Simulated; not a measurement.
# YAl7N8 at 3 levels of theory: results, times and hardware

The system is a crystal of composition YAl7N8. A relaxation of cell and atoms at the r²SCAN level (16 atoms, 4×4×4 k mesh) finished in 49 s, on 8 threads of an Arm Neoverse V1. Every run below took under a minute.

Starting cell: 16 atoms, space group Cm, edges of 6.006, 6.006 and 6.396 Å, angles of 105.4°, 105.4° and 115.7°, 11.26 Å³ per atom. Relaxations of cell and atoms, computed with an electronic-structure code. Settings: a 4×4×4 k mesh; no spin polarisation.

| Method | Basis | Relaxed volume (Å³/atom) | Gap (eV) | Wall time | Hardware |
| --- | --- | --- | --- | --- | --- |
| LDA | PAW (an earlier set), 420 eV | 11.03 | 3.35 | 39 s | 8 threads, Intel Xeon at 2.5 GHz (Skylake/Cascade Lake) |
| PBE | PAW (an earlier set), 420 eV | 11.51 | 3.09 | 42 s | 8 threads, Intel Xeon at 2.5 GHz (Skylake/Cascade Lake) |
| r²SCAN | PAW (an earlier set), 500 eV | 11.28 | 3.78 | 49 s | 8 threads, Arm Neoverse V1 |

No ratio to PBE is drawn for r²SCAN, since the runs differ in hardware and settings.

The r²SCAN run was launched with `dft run input.yaml --threads 8 --pin off --max-ram 22528MiB --backend cpu --events-out ev --progress --plain --runs-dir out`.

Each time is the wall time of a single run on a shared host, where other jobs can slow it. The program was a development build of December 2026, and later builds may differ in speed. Gaps are read on the k mesh, which can miss the band edges. The results hold for the settings shown, and need not be converged.
